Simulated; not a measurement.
# Timings for C3H9GaGeO: MP2 and CCSD(T)

C3H9GaGeO (SMILES O=C[CH2][GaH][CH2][GeH3]) has 15 atoms, and is taken here as neutral and with spin multiplicity 1. A run at the CCSD(T)/def2-SVP level (165 basis functions) took 3.9 min, on 2 threads of an Intel Xeon at 2.5 GHz (Skylake/Cascade Lake). Every run below took under five minutes.

Neighbour distances include: Ge–C 1.98 Å, Ga–C 1.96 to 2.02 Å, C–O 1.22 Å, C–C 1.48 Å. Single points, run with an electronic-structure code. Hardware for each run: 2 threads of an Intel Xeon at 2.5 GHz (Skylake/Cascade Lake).

| Method | Basis | Energy (hartree) | Correlation energy (hartree) | Wall time | Notes |
| --- | --- | --- | --- | --- | --- |
| MP2 | def2-TZVPP (346 functions) | −4193.61117 | −1.23596 | 71 s | 22 frozen orbitals |
| CCSD(T) | def2-SVP (165 functions) | −4192.76663 | −1.12582 | 3.9 min | 22 frozen orbitals |

No cost ratio is given, since the runs differ in settings.

The CCSD(T)/def2-SVP run was launched with `dft run input.yaml --threads 2 --pin off --max-ram 5220MiB --events-out events.jsonl --progress --plain --runs-dir runs`.

Each time is the wall time of a single run on a host shared with other jobs, which makes it rough. The times of the program are those of a development build of December 2026. Unless noted, its times include a search for a lower state from other starts. Results belong to these settings; their convergence is not shown here.
